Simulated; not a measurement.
# The cost of calculations on CaAu2

The system is a crystal of composition CaAu2. A relaxation of cell and atoms at the r²SCAN level (3 atoms, 6×6×6 k mesh) needed 15 s, on 1 thread of a virtual AMD Turin (Zen 5). Every run below took under a minute.

Starting cell: 3 atoms, space group Fm-3m, edges of 4.513 Å, angles of 60°, 21.67 Å³ per atom. Relaxations of cell and atoms, run with an electronic-structure code. Settings: a 6×6×6 k mesh; no spin polarisation.

| Method | Basis | Relaxed volume (Å³/atom) | Gap (eV) | Wall time | Hardware |
| --- | --- | --- | --- | --- | --- |
| PBE | PAW, 420 eV | 26.96 | none | 8.3 s | 1 thread, Arm Neoverse V2 |
| r²SCAN | PAW, 500 eV | 26.12 | none | 15 s | 1 thread, virtual AMD Turin (Zen 5) |

No cost ratio is given, since the runs differ in hardware and settings.

The r²SCAN run was launched with `dft run input.yaml --threads 1 --pin off --max-ram 3072MiB --backend cpu --events-out ev --progress --plain --runs-dir out`.

Times are wall-clock times, each measured once on a host shared with other jobs, which makes it rough. The program was a development build of December 2026, and later builds may differ in speed. The results hold for the settings shown, and need not be converged.
